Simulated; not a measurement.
# The cost of calculations on Y31VN32

The system is a supercell of composition Y31VN32. A run at the HSE06 level (64 atoms, 1×1×1 shifted k mesh) took 18 s, on one NVIDIA GB200 GPU and 8 threads of an Arm Neoverse V2. Every run below took under a minute.

Cell: 64 atoms, edges of 9.713 Å, angles of 90°, 14.32 Å³ per atom. Single points with forces, populations and analysis of states, run with an electronic-structure code. Settings: a 1×1×1 shifted k mesh; no spin polarisation; symmetry off. Each run used one NVIDIA GB200 GPU and 8 threads of an Arm Neoverse V2.

| Method | Basis | Gap (eV) | Largest force (eV/Å) | Wall time |
| --- | --- | --- | --- | --- |
| r²SCAN | PAW, 500 eV | 0.19 | 0.274 | 3.2 s |
| HSE06 | PAW, 420 eV | 0.56 | 0.410 | 18 s |

No cost ratio is given, since the runs differ in settings. At one k point in this cell, the results of HSE06 may be off.

The HSE06 run was launched with `dft run in.yaml --threads 8 --pin off --max-ram 118750MiB --runs-dir r --events-out ev --progress --plain --backend cuda --devices 0, --max-vram 170GiB`.

Times are wall-clock times, each measured once on a host shared with other jobs, which makes it rough. Other jobs may have used the GPU too. The times of the program are those of a development build of December 2026. Gaps lie between the cell's highest filled and lowest empty level on the k mesh. The results hold for the settings shown, and need not be converged.
